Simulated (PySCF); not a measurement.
# Timings for C6H6F4: BLYP and PBE0

C6H6F4 (SMILES C=C(C(F)=CC)C(F)(F)F) has 16 atoms, and is taken here as neutral and with spin multiplicity 1. An NMR calculation at the PBE0/pcSseg-1 level (200 basis functions) needed 48 s in PySCF, on 1 thread of an Arm Neoverse V1. Every run below took under five minutes.

Neighbour distances: C–F 1.34 to 1.36 Å, C–C 1.33 to 1.51 Å, C–H 1.08 to 1.09 Å. NMR calculations, run with PySCF 2.14.0 (with in-house routines). Settings: density fitting. Each run used 1 thread of an Arm Neoverse V1.

| Method | Basis | Mean C shielding (ppm) | Mean H shielding (ppm) | HOMO–LUMO gap (eV) | Wall time | Notes |
| --- | --- | --- | --- | --- | --- | --- |
| BLYP | 6-31++G** (216 functions) | 83.0 | 27.88 | 3.48 | 60 s |  |
| PBE0 | pcSseg-1 (200 functions) | 70.5 | 27.57 | 5.53 | 48 s | also field gradients |

No ratio is drawn from the two times, since the runs differ in settings.

Times are wall-clock times, each measured once on a host shared with other jobs, which makes it rough. The results hold for the settings shown, and need not be converged.
